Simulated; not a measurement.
How long does CCSD(T) take for AlSiNH3?

AlSiNH3 has 6 atoms, and is taken here with a charge of +1 and with spin multiplicity 1. A run at the CCSD(T)/def2-TZVPP level (157 basis functions) finished in 12 s, on 2 threads of an Arm Neoverse V2. Every run below took under a minute.

Neighbour distances: Al–Si 2.64 Å, Si–N 1.52 Å, Al–H 1.56 Å, N–H 1.00 Å. Single points, run with an electronic-structure code. Settings: def2-TZVPP (157 functions). Each one ran with 2 threads of an Arm Neoverse V2.

Method     Energy (hartree)  Correlation energy (hartree)  HOMO–LUMO gap (eV)  Wall time  Notes
PBE-D4     −587.84408        –                             –                   1.2 s
r²SCAN-D4  −588.10260        –                             –                   2.8 s
B3LYP-D4   −588.24382        –                             –                   2.2 s
PBE0-D4    −587.88750        –                             5.38                1.8 s
ωB97M-V    −588.13424        –                             –                   6.0 s
CCSD(T)    −587.20388        −0.42105                      –                   12 s       11 frozen orbitals

With matching settings and hardware, r²SCAN-D4 took about 2.3 times as long as PBE-D4, ωB97M-V about 5.0 times and CCSD(T) about 10 times.

The CCSD(T) run was launched with:
    dft run in.yaml --threads 2 --pin off --events-out ev --progress --plain --max-ram 4352MiB

Times are wall-clock times, each measured once on a host shared with other jobs, which makes it rough. The program was a development build of December 2026, and later builds may differ in speed. Unless noted, its times include a search for a lower state from other starts. Results belong to these settings; their convergence is not shown here.
